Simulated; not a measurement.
C2H4N2: results and run times by method

C2H4N2 (SMILES N=CC=N) has 8 atoms, and is taken here as neutral and with spin multiplicity 1. A run at the CCSD(T)/def2-TZVPP level (180 basis functions) finished in 33 s, on 2 threads of an Arm Neoverse V2.

Neighbour distances: C–N 1.26 Å, C–C 1.49 Å, N–H 1.02 Å, C–H 1.10 Å. Single points, run with an electronic-structure code. Hardware for each run: 2 threads of an Arm Neoverse V2.

Method     Basis                       Energy (hartree)  Correlation energy (hartree)  HOMO–LUMO gap (eV)  Dipole (D)  Wall time  Notes
BLYP-D4    def2-TZVPP (180 functions)  −188.09779        –                             3.38                –           1.3 s
revPBE-D4  def2-TZVPP (180 functions)  −188.11091        –                             3.36                –           1.4 s
B97M-V     def2-TZVPP (180 functions)  −188.12690        –                             4.11                –           6.0 s
r²SCAN-D4  def2-TZVPP (180 functions)  −188.03398        –                             3.76                3.34        3.0 s      also forces
HSE06-D4   def2-TZVPP (180 functions)  −187.91262        –                             5.10                –           2.0 s
LC-ωPBE    def2-TZVPP (180 functions)  −188.01058        –                             11.11               –           1.6 s
PBE0-D4    def2-TZVPP (180 functions)  −187.92282        –                             5.90                –           1.7 s
B2PLYP     def2-TZVPP (180 functions)  −187.99084        –                             –                   –           3.0 s      4 frozen orbitals
MP2        def2-QZVPP (348 functions)  −187.76130        −0.76638                      –                   –           12 s       4 frozen orbitals
RPA@PBE    def2-TZVPP (180 functions)  −188.09226        −1.14578                      –                   –           3.0 s      4 frozen orbitals
CCSD(T)    def2-TZVPP (180 functions)  −187.76248        −0.77611                      –                   –           33 s       4 frozen orbitals

With matching settings and hardware, B2PLYP/def2-TZVPP took about 2.3 times as long as BLYP-D4/def2-TZVPP, RPA@PBE/def2-TZVPP about 2.3 times and CCSD(T)/def2-TZVPP about 25 times. No ratio to BLYP-D4/def2-TZVPP is drawn for r²SCAN-D4/def2-TZVPP or MP2/def2-QZVPP, since the runs differ in settings.

The CCSD(T)/def2-TZVPP run was launched with:
    dft run in.yaml --threads 2 --pin off --events-out ev --progress --plain --max-ram 4352MiB

Times are wall-clock times, each measured once on a shared host, where other jobs can slow it. The times of the program are those of a development build of December 2026. Unless noted, its times include a search for a lower state from other starts. The results hold for the settings shown, and need not be converged.
